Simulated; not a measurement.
# What PBE and r²SCAN cost for YFe2

The system is a crystal of composition YFe2. A relaxation of cell and atoms at the r²SCAN level (6 atoms, 8×8×8 k mesh) finished in 55 s, on 4 threads of an Intel Xeon Platinum 8488C (Sapphire Rapids). Every run below took under a minute.

Starting cell: 6 atoms, space group Fd-3m, edges of 5.197 Å, angles of 60°, 16.54 Å³ per atom. Relaxations of cell and atoms, computed with an electronic-structure code. Further output: populations. Settings: spin-polarised. Hardware for each run: 4 threads of an Intel Xeon Platinum 8488C (Sapphire Rapids).

| Method | Basis | k mesh | Relaxed volume (Å³/atom) | Gap (eV) | Net moment (μB) | Wall time | Notes |
| --- | --- | --- | --- | --- | --- | --- | --- |
| PBE | PAW, 420 eV | 8×8×8 | 15.97 | none | 6.24 | 32 s |  |
| PBEsol+U | PAW, 420 eV | 6×6×6 | 14.99 | none | 5.52 | 13 s | U =  |
| r²SCAN | PAW, 500 eV | 8×8×8 | 16.57 | none | 7.28 | 55 s |  |

No ratio to PBE is drawn for r²SCAN, since the runs differ in settings.

The r²SCAN run was launched with `dft run input.yaml --threads 4 --pin off --max-ram 10240MiB --backend cpu --events-out ev --progress --plain --runs-dir out`.

Each time is the wall time of a single run on a shared host, where other jobs can slow it. The times of the program are those of a development build of December 2026. With spin, its times can include a search for a lower state. Some runs may not have reached the lowest state. The results hold for the settings shown, and need not be converged.
